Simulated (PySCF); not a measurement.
# How long does CCSD(T) take for NbH2OCl5?

NbH2OCl5 has 9 atoms, and is taken here as neutral and with spin multiplicity 1. A run at the CCSD(T)/def2-SVP level (145 basis functions) finished in 4.8 min in PySCF, on 2 threads of an Intel Xeon 6975P-C (Granite Rapids). Every run below took under five minutes.

Neighbour distances: Nb–Cl 2.24 to 2.34 Å, Nb–O 2.33 Å, O–H 0.96 Å. Single points, run with PySCF 2.14.0. Settings: density fitting; core potential. Each run used 2 threads of an Intel Xeon 6975P-C (Granite Rapids).

| Method | Basis | Energy (hartree) | Correlation energy (hartree) | HOMO–LUMO gap (eV) | Dipole (D) | Wall time | Notes |
| --- | --- | --- | --- | --- | --- | --- | --- |
| PBE-D4 | def2-TZVPP (325 functions) | −2433.86494 | – | 2.68 | 2.95 | 56 s |  |
| SVWN5 | def2-TZVPP (325 functions) | −2426.81624 | – | 2.64 | 2.98 | 36 s |  |
| r²SCAN-D4 | def2-TZVPP (325 functions) | −2434.70083 | – | 2.99 | 3.03 | 71 s |  |
| B3LYP-D4 | def2-TZVPP (325 functions) | −2434.94494 | – | 4.17 | 2.99 | 42 s |  |
| PBE0-D4 | def2-TZVPP (325 functions) | −2433.99512 | – | 4.60 | 3.02 | 35 s |  |
| ωB97M-V | def2-TZVPP (325 functions) | −2434.60165 | – | 8.72 | 2.99 | 1.9 min |  |
| PBE-QIDH | def2-TZVPP (325 functions) | −2433.50196 | – | – | – | 27 s | 26 frozen orbitals |
| MP2 | def2-TZVPP (325 functions) | −2431.97433 | −1.70033 | – | – | 11 s | 26 frozen orbitals |
| CCSD(T) | def2-SVP (145 functions) | −2430.67044 | −1.29827 | – | – | 4.8 min | 26 frozen orbitals |

With matching settings and hardware, ωB97M-V/def2-TZVPP took about 2.0 times as long as PBE-D4/def2-TZVPP, PBE-QIDH/def2-TZVPP about 0.49 times and MP2/def2-TZVPP about 0.19 times. A ratio under one can come from fewer iterations or a quieter host. No ratio to PBE-D4/def2-TZVPP is drawn for CCSD(T)/def2-SVP, since the runs differ in settings.

The CCSD(T)/def2-SVP run was launched with `python input.py`.

Times are wall-clock times, each measured once on a shared host, where other jobs can slow it. Results belong to these settings; their convergence is not shown here.
